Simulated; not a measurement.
C4H11AlO at 3 levels of theory: results, times and hardware

C4H11AlO (SMILES CC[O][AlH][CH2]C) has 17 atoms, and is taken here as neutral and with spin multiplicity 1. A run at the CCSD(T)/def2-SVP level (143 basis functions) needed 27 s, on 4 threads of an Arm Neoverse V1. Every run below took under a minute.

Neighbour distances include: Al–O 1.71 Å, Al–C 1.96 Å, C–O 1.40 Å, C–C 1.52 to 1.53 Å. Single points, computed with an electronic-structure code. Each one ran with 4 threads of an Arm Neoverse V1.

Method   Basis                       Energy (hartree)  Correlation energy (hartree)  Wall time  Notes
MP2      def2-TZVPP (351 functions)  −475.82360        −1.02166                      9.3 s      10 frozen orbitals
CCSD(T)  def2-SVP (143 functions)    −475.37620        −0.92282                      27 s       10 frozen orbitals

No ratio is drawn from the two times, since the runs differ in settings.

Another geometry was used too. Neighbour distances include: Al–O 1.65 Å, Al–C 2.01 Å, C–O 1.40 Å, C–C 1.52 to 1.53 Å. Single point, run with an electronic-structure code. Settings: def2-SVP (143 functions); no search from other starts. r²SCAN-D4 took 1.9 s on 4 threads of an Arm Neoverse V1. Result: energy −476.31589 hartree.

The CCSD(T)/def2-SVP run was launched with:
    dft run input.yaml --threads 4 --pin off --max-ram 7830MiB --events-out events.jsonl --progress --plain --runs-dir runs

Times are wall-clock times, each measured once on a host shared with other jobs, which makes it rough. The times of the program are those of a development build of December 2026. Unless noted, its times include a search for a lower state from other starts. The results hold for the settings shown, and need not be converged.
